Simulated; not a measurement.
# Timings for CH6InNO: LDA, CCSD(T) and more

CH6InNO (SMILES [CH3][In]([NH2])[OH]) has 10 atoms, and is taken here as neutral and with spin multiplicity 1. A run at the CCSD(T)/def2-TZVPP level (227 basis functions) needed 1.7 min, on 4 threads of an Arm Neoverse V2. Every run below took under five minutes.

Neighbour distances include: In–O 2.00 Å, In–N 2.02 Å, In–C 2.13 Å, O–H 0.96 Å. Single points, computed with an electronic-structure code. Settings: core potential. Each one ran with 4 threads of an Arm Neoverse V2.

| Method | Basis | Energy (hartree) | Correlation energy (hartree) | HOMO–LUMO gap (eV) | Dipole (D) | Wall time | Notes |
| --- | --- | --- | --- | --- | --- | --- | --- |
| LDA | def2-TZVPP (227 functions) | −360.22442 | – | 4.15 | – | 0.85 s |  |
| revPBE-D4 | def2-TZVPP (227 functions) | −361.94101 | – | 4.18 | – | 1.4 s |  |
| B97M-V | def2-TZVPP (227 functions) | −361.89457 | – | 4.53 | – | 6.5 s |  |
| r²SCAN-D4 | def2-TZVPP (227 functions) | −361.90737 | – | 4.76 | 2.18 | 3.0 s | also forces |
| HSE06-D4 | def2-TZVPP (227 functions) | −361.72558 | – | 5.61 | – | 1.9 s |  |
| LC-ωPBE | def2-TZVPP (227 functions) | −361.86166 | – | 11.26 | – | 1.7 s |  |
| PBE0-D4 | def2-TZVPP (227 functions) | −361.73615 | – | 6.38 | – | 1.8 s |  |
| B2PLYP | def2-TZVPP (227 functions) | −361.58527 | – | – | – | 3.5 s | 7 frozen orbitals |
| MP2 | def2-QZVPP (433 functions) | −361.16152 | −1.17481 | – | – | 11 s | 7 frozen orbitals |
| RPA@PBE | def2-TZVPP (227 functions) | −361.35566 | −1.43611 | – | – | 4.7 s | 7 frozen orbitals |
| CCSD(T) | def2-TZVPP (227 functions) | −360.96240 | −0.98621 | – | – | 1.7 min | 7 frozen orbitals |

On like hardware and at like settings, B2PLYP/def2-TZVPP took about 2.6 times as long as revPBE-D4/def2-TZVPP, RPA@PBE/def2-TZVPP about 3.5 times and CCSD(T)/def2-TZVPP about 74 times. No ratio to revPBE-D4/def2-TZVPP is drawn for r²SCAN-D4/def2-TZVPP or MP2/def2-QZVPP, since the runs differ in settings.

The CCSD(T)/def2-TZVPP run was launched with `dft run in.yaml --threads 4 --pin off --events-out ev --progress --plain --max-ram 10444MiB`.

Times are wall-clock times, each measured once on a shared host, where other jobs can slow it. The times of the program are those of a development build of December 2026. Unless noted, its times include a search for a lower state from other starts. Results belong to these settings; their convergence is not shown here.
